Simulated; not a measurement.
# How long does PBE0 take for IrN4H12F2?

IrN4H12F2 has 19 atoms, and is taken here with a charge of +2 and with spin multiplicity 2. A run at the PBE0-D4/def2-TZVP level (298 basis functions) needed 42 s, on 4 threads of an Arm Neoverse V1. Every run below took under a minute.

Neighbour distances: Ir–F 1.96 Å, Ir–N 2.07 to 2.10 Å, N–H 1.02 to 1.03 Å. Single points, run with an electronic-structure code. Settings: def2-TZVP (298 functions); unrestricted; no search from other starts; core potential. Each run used 4 threads of an Arm Neoverse V1.
- PBE-D4 (started from an earlier run): 9.5 s; energy −529.57773 hartree
- r²SCAN-D4 (started from an earlier run): 20 s; energy −529.82683 hartree
- PBE0-D4: 42 s; energy −529.51705 hartree

No ratio to PBE-D4 is drawn for r²SCAN-D4 or PBE0-D4, because of different settings or a start from an earlier run.

The PBE0-D4 run was launched with `dft run in.yaml --threads 4 --pin off --events-out ev --progress --plain --max-ram 8704MiB`.

Each time is the wall time of a single run on a host shared with other jobs, which makes it rough. The times of the program are those of a development build of December 2026. Results belong to these settings; their convergence is not shown here.
